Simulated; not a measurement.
# What HF and r²SCAN cost for AlSiH5Cl

AlSiH5Cl has 8 atoms, and is taken here with a charge of −1 and with spin multiplicity 1. A run at the r²SCAN-D4/def2-SVPD level (115 basis functions) took 3.0 s, on 2 threads of an Intel Xeon at 2.5 GHz (Skylake/Cascade Lake).

Neighbour distances: Al–Cl 2.14 Å, Al–Si 2.39 Å, Si–H 1.52 Å, Al–H 1.63 Å. No bond of normal length joins AlSiH3Cl, H and H, which come within 0.80 Å. Single points, run with an electronic-structure code. Each one ran with 2 threads of an Intel Xeon at 2.5 GHz (Skylake/Cascade Lake).

| Method | Basis | Energy (hartree) | Wall time | Notes |
| --- | --- | --- | --- | --- |
| r²SCAN-D4 | def2-SVPD (115 functions) | −994.73758 | 3.0 s | no search from other starts |
| HF | STO-3G (32 functions) | −981.91367 | 0.36 s |  |

No ratio is drawn from the two times, since the runs differ in settings.

The r²SCAN-D4/def2-SVPD run was launched with `dft run input.yaml --threads 2 --pin off --max-ram 4350MiB --events-out events.jsonl --progress --plain --runs-dir runs`.

Times are wall-clock times, each measured once on a host shared with other jobs, which makes it rough. The times of the program are those of a development build of December 2026. Unless noted, its times include a search for a lower state from other starts. Results belong to these settings; their convergence is not shown here.
